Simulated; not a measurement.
# How long does r²SCAN take for ZnSi2NH7?

ZnSi2NH7 (SMILES [SiH2]=[N+]([SiH3])[ZnH2-]) has 11 atoms, and is taken here as neutral and with spin multiplicity 1. A run at the r²SCAN-D4/def2-SVP level (116 basis functions) took 2.9 s, on 2 threads of an Arm Neoverse V2. Every run below took under ten seconds.

Neighbour distances: Zn–N 2.30 Å, Si–N 1.62 to 1.73 Å, Zn–H 1.50 to 1.52 Å, Si–H 1.46 to 1.47 Å. Single points, run with an electronic-structure code. Hardware for each run: 2 threads of an Arm Neoverse V2.

| Method | Basis | Energy (hartree) | HOMO–LUMO gap (eV) | Wall time | Notes |
| --- | --- | --- | --- | --- | --- |
| r²SCAN-D4 | def2-SVP (116 functions) | −2416.69634 | 2.11 | 2.9 s | no search from other starts |
| HF | STO-3G (48 functions) | −2386.13361 | – | 2.3 s |  |

No cost ratio is given, since the runs differ in settings.

The r²SCAN-D4/def2-SVP run was launched with `dft run input.yaml --threads 2 --pin off --max-ram 4350MiB --events-out events.jsonl --progress --plain --runs-dir runs`.

Times are wall-clock times, each measured once on a host shared with other jobs, which makes it rough. The times of the program are those of a development build of December 2026. Unless noted, its times include a search for a lower state from other starts. The results hold for the settings shown, and need not be converged.
